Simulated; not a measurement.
# GeHCl2: results and run times by method

GeHCl2 has 4 atoms, and is taken here as neutral and with spin multiplicity 4, which need not be its ground state. A run at the B2PLYP/cc-pVDZ level (68 basis functions) took 21 s, on 1 thread of an AMD EPYC 7R13 (Zen 3). Every run below took under five minutes.

Neighbour distances: Ge–Cl 2.15 Å, Ge–H 1.55 Å. Single points, computed with an electronic-structure code. Settings: cc-pVDZ (68 functions); unrestricted. Each one ran with 1 thread of an AMD EPYC 7R13 (Zen 3).

| Method | Energy (hartree) | Dipole (D) | Wall time | Notes |
| --- | --- | --- | --- | --- |
| PBE | −2997.09538 | – | 25 s |  |
| r²SCAN | −2997.71184 | 0.15 | 46 s | also forces |
| HF | −2994.72285 | – | 13 s |  |
| B3LYP | −2997.85047 | – | 17 s |  |
| r²SCAN0 | −2997.67895 | – | 17 s |  |
| ωB97M-V | −2997.59691 | 0.10 | 2.1 min | also forces |
| B2PLYP | −2997.05017 | – | 21 s | 24 frozen orbitals |

No ratio to PBE is drawn for the higher levels, because of different settings or searches for a lower state.

The B2PLYP run was launched with `dft run in.yaml --threads 1 --pin off --events-out ev --progress --plain --max-ram 2560MiB --backend cpu`.

Each time is the wall time of a single run on a host shared with other jobs, which makes it rough. The times of the program are those of a development build of December 2026. Unless noted, its times include a search for a lower state from other starts. The results hold for the settings shown, and need not be converged.
